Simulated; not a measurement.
# Timings for C3H10OSi: LDA, CCSD(T) and more

C3H10OSi (SMILES CC(C)(O)[SiH3]) has 15 atoms, and is taken here as neutral and with spin multiplicity 1. A run at the CCSD(T)/def2-TZVPP level (306 basis functions) needed 7.3 min, on 4 threads of an Intel Xeon Platinum 8488C (Sapphire Rapids). Every run below took under ten minutes.

Neighbour distances include: Si–C 1.91 Å, C–O 1.43 Å, C–C 1.52 Å, Si–H 1.49 Å. Single points, computed with an electronic-structure code. Each run used 4 threads of an Intel Xeon Platinum 8488C (Sapphire Rapids).

| Method | Basis | Energy (hartree) | Correlation energy (hartree) | HOMO–LUMO gap (eV) | Dipole (D) | Wall time | Notes |
| --- | --- | --- | --- | --- | --- | --- | --- |
| LDA | def2-TZVPP (306 functions) | −482.27516 | – | 6.05 | – | 1.4 s |  |
| revPBE-D4 | def2-TZVPP (306 functions) | −485.03841 | – | 6.20 | – | 2.1 s |  |
| B97M-V | def2-TZVPP (306 functions) | −485.03506 | – | 6.80 | – | 7.5 s |  |
| r²SCAN-D4 | def2-TZVPP (306 functions) | −484.99095 | – | 7.00 | 1.93 | 4.0 s | also forces |
| HSE06-D4 | def2-TZVPP (306 functions) | −484.76672 | – | 7.85 | – | 3.3 s |  |
| PBE0-D4 | def2-TZVPP (306 functions) | −484.78545 | – | 8.63 | – | 3.3 s |  |
| ωB97X-V | def2-TZVPP (306 functions) | −485.02819 | – | 12.92 | – | 7.5 s |  |
| PBE-QIDH | def2-TZVPP (306 functions) | −484.66778 | – | – | – | 6.0 s | 9 frozen orbitals |
| MP2 | def2-QZVPP (598 functions) | −484.27988 | −0.96457 | – | – | 30 s | 9 frozen orbitals |
| RPA@PBE | def2-TZVPP (306 functions) | −484.76584 | −1.52714 | – | – | 5.5 s | 9 frozen orbitals |
| CCSD(T) | def2-TZVPP (306 functions) | −484.29169 | −0.99467 | – | – | 7.3 min | 9 frozen orbitals |

With matching settings and hardware, PBE-QIDH/def2-TZVPP took about 4.3 times as long as LDA/def2-TZVPP, RPA@PBE/def2-TZVPP about 3.9 times and CCSD(T)/def2-TZVPP about 310 times. No ratio to LDA/def2-TZVPP is drawn for r²SCAN-D4/def2-TZVPP or MP2/def2-QZVPP, since the runs differ in settings.

The CCSD(T)/def2-TZVPP run was launched with `dft run in.yaml --threads 4 --pin off --events-out ev --progress --plain --max-ram 10444MiB`.

Times are wall-clock times, each measured once on a host shared with other jobs, which makes it rough. The times of the program are those of a development build of December 2026. Unless noted, its times include a search for a lower state from other starts. The results hold for the settings shown, and need not be converged.
